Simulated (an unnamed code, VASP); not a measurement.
LiTaF6: results and run times by method

The system is a crystal of composition LiTaF6. A relaxation of cell and atoms at the r²SCAN+rVV10 level (8 atoms, 6×6×4 k mesh) took 3.4 min in the unnamed code, on 4 threads of an Arm Neoverse V2.

Starting cell: 8 atoms, space group Amm2, edges of 4.022, 4.022 and 7.751 Å, angles of 90°, 90° and 99.9°, 15.43 Å³ per atom. Relaxation of cell and atoms, computed with the unnamed code. Settings: plane waves to 500 eV with PAW; a 6×6×4 k mesh; no spin polarisation. r²SCAN+rVV10 took 3.4 min on 4 threads of an Arm Neoverse V2. Result: relaxed volume 14.71 Å³/atom, no gap.

The cell is the same as at the start above. Single point with forces and stress, computed with VASP 6.6.1. Settings: plane waves to 750 eV with PAW (F, Li_sv, Ta_pv); a 6×6×4 k mesh; no spin polarisation; PBEsol. Result: no gap, pressure 0.4 GPa, largest force 0.324 eV/Å.

The r²SCAN+rVV10 run was launched with:
    dft run input.yaml --threads 4 --pin off --max-ram 4608MiB --backend cpu --events-out ev --progress --plain --runs-dir out

Times are wall-clock times, each measured once on a shared host, where other jobs can slow it. The times of the unnamed code are those of a development build of December 2026. Results belong to these settings; their convergence is not shown here.
